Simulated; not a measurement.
Timings for HfSi3NH11O3: LDA, CCSD(T) and more

HfSi3NH11O3 (SMILES [NH2][Hf]([O][SiH3])([O][SiH3])[O][SiH3]) has 19 atoms, and is taken here as neutral and with spin multiplicity 1. A run at the CCSD(T)/def2-TZVPP level (460 basis functions) needed 28 s, on one NVIDIA H100 GPU and 4 threads of an AMD EPYC 7R13 (Zen 3). Every run below took under a minute.

Neighbour distances include: Hf–O 1.95 Å, Hf–N 2.03 Å, Si–O 1.63 Å, Si–H 1.49 Å. Single points, computed with an electronic-structure code. Settings: core potential. Each run used one NVIDIA H100 GPU and 4 threads of an AMD EPYC 7R13 (Zen 3).

Method      Basis                       Energy (hartree)  Correlation energy (hartree)  HOMO–LUMO gap (eV)  Dipole (D)  Wall time  Notes
LDA         def2-TZVPP (460 functions)  −1198.33341       –                             4.74                –           3.7 s
BLYP-D4     def2-TZVPP (460 functions)  −1204.01108       –                             4.77                –           3.0 s
B97M-V      def2-TZVPP (460 functions)  −1203.78297       –                             5.19                –           5.5 s
r²SCAN-D4   def2-TZVPP (460 functions)  −1203.87911       –                             5.53                1.44        4.1 s      also forces
HSE06-D4    def2-TZVPP (460 functions)  −1203.34910       –                             6.19                –           2.3 s
PBE0-D4     def2-TZVPP (460 functions)  −1203.38479       –                             6.96                –           2.5 s
r²SCAN0-D4  def2-TZVPP (460 functions)  −1203.78304       –                             7.42                –           2.5 s
B2PLYP      def2-TZVPP (460 functions)  −1203.42624       –                             –                   –           4.9 s      19 frozen orbitals
MP2         def2-QZVPP (849 functions)  −1202.10636       −1.76601                      –                   –           7.0 s      19 frozen orbitals
RPA@PBE     def2-TZVPP (460 functions)  −1202.80140       −2.63767                      –                   –           4.1 s      19 frozen orbitals
CCSD(T)     def2-TZVPP (460 functions)  −1202.03742       −1.74051                      –                   –           28 s       19 frozen orbitals

No ratio to LDA/def2-TZVPP is drawn for the higher levels, because of different settings or a GPU on a shared host.

The CCSD(T)/def2-TZVPP run was launched with:
    dft run in.yaml --threads 4 --pin off --events-out ev --progress --plain --max-ram 46080MiB --backend cuda --devices 0, --max-vram 37GiB

Each time is the wall time of a single run on a host shared with other jobs, which makes it rough. Other jobs may have used the GPU too. The program was a development build of December 2026, and later builds may differ in speed. Unless noted, its times include a search for a lower state from other starts. Results belong to these settings; their convergence is not shown here.
